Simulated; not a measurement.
Hf2N: results and run times by method

The system is a slab of composition Hf2N. A run at the r²SCAN level (3 atoms, 18×18×1 k mesh) finished in 2.9 min, on 1 thread of an Intel Xeon at 2.5 GHz (Skylake/Cascade Lake). Every run below took under five minutes.

Cell: 3 atoms, edges of 3.164, 3.164 and 30.000 Å, angles of 90°, 90° and 120°. Single points with forces and stress, run with an electronic-structure code. Settings: no spin polarisation.

Method      Basis                         k mesh   Gap (eV)  Largest force (eV/Å)  Wall time  Hardware                                                Notes
PBE-D3(BJ)  PAW (an earlier set), 420 eV  15×15×1  none      0.007                 19 s       1 thread, Arm Neoverse V1
r²SCAN      PAW, 500 eV                   18×18×1  none      0.082                 2.9 min    1 thread, Intel Xeon at 2.5 GHz (Skylake/Cascade Lake)  also bands on a path, populations and fields on a grid

No cost ratio is given, since the runs differ in hardware and settings.

The r²SCAN run was launched with:
    dft run input.yaml --threads 1 --pin off --max-ram 2560MiB --backend cpu --events-out ev --progress --plain --runs-dir out

Each time is the wall time of a single run on a shared host, where other jobs can slow it. The program was a development build of December 2026, and later builds may differ in speed. The results hold for the settings shown, and need not be converged.
